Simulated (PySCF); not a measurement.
How long does ωB97X take for TmOCl?

TmOCl has 3 atoms, and is taken here with a charge of −1 and with spin multiplicity 1. A run at the ωB97X level (63 basis functions) took 2.2 s in PySCF, on 2 threads of an Arm Neoverse V1, building on an earlier run. Every run below took under ten seconds.

Neighbour distances: Tm–Cl 2.74 Å, Tm–O 2.01 Å. Single points with forces, computed with PySCF 2.14.0. Settings: Tm lcecp-0-SVP with ECP59, O def2-SVP, Cl def2-SVP (63 functions); density fitting; 13 f electrons in the core, outside the multiplicity; started from an earlier run. Each one ran with 2 threads of an Arm Neoverse V1.

Method  Energy (hartree)  HOMO–LUMO gap (eV)  Wall time
revPBE  −567.71195        0.73                2.2 s
ωB97X   −567.76481        5.75                2.2 s

No ratio is drawn from the two times, because of a start from an earlier run. The highest filled level lies above zero in at least one run, where the extra charge is then held only by the finite basis.

The ωB97X run was launched with:
    OMP_NUM_THREADS=2 python run.py

Times are wall-clock times, each measured once on a host shared with other jobs, which makes it rough. Results belong to these settings; their convergence is not shown here.
